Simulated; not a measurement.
# Timings for Ga2S3: PBE, CCSD(T) and more

Ga2S3 has 5 atoms, and is taken here as neutral and with spin multiplicity 1. A run at the CCSD(T)/def2-TZVP level (207 basis functions) took 86 s, on 4 threads of an Intel Xeon Platinum 8375C (Ice Lake), building on an earlier run. Every run below took under five minutes.

Neighbour distances: Ga–S 2.05 to 2.63 Å, S–S 2.24 Å. Single points, computed with an electronic-structure code. Settings: def2-TZVP (207 functions); no search from other starts; started from an earlier run. Each run used 4 threads of an Intel Xeon Platinum 8375C (Ice Lake).
- PBE-D4 (also forces): 3.0 s; energy −5043.36303 hartree, HOMO–LUMO gap 1.70 eV, dipole 5.96 D
- r²SCAN-D4: 6.0 s; energy −5044.33076 hartree, HOMO–LUMO gap 1.99 eV
- BHLYP-D4: 5.5 s; energy −5044.38015 hartree, HOMO–LUMO gap 5.24 eV
- PBE0-D4: 6.0 s; energy −5043.51853 hartree, HOMO–LUMO gap 3.60 eV
- ωB97X-V: 9.5 s; energy −5043.87426 hartree, HOMO–LUMO gap 7.60 eV
- CCSD(T) (33 frozen orbitals): 86 s; energy −5040.22366 hartree, correlation energy −1.00422 hartree

No ratio to PBE-D4 is drawn for the higher levels, since the runs differ in settings.

The CCSD(T) run was launched with `dft run in.yaml --threads 4 --pin off --events-out ev --progress --plain --max-ram 8704MiB`.

Each time is the wall time of a single run on a host shared with other jobs, which makes it rough. The times of the program are those of a development build of December 2026. The results hold for the settings shown, and need not be converged.
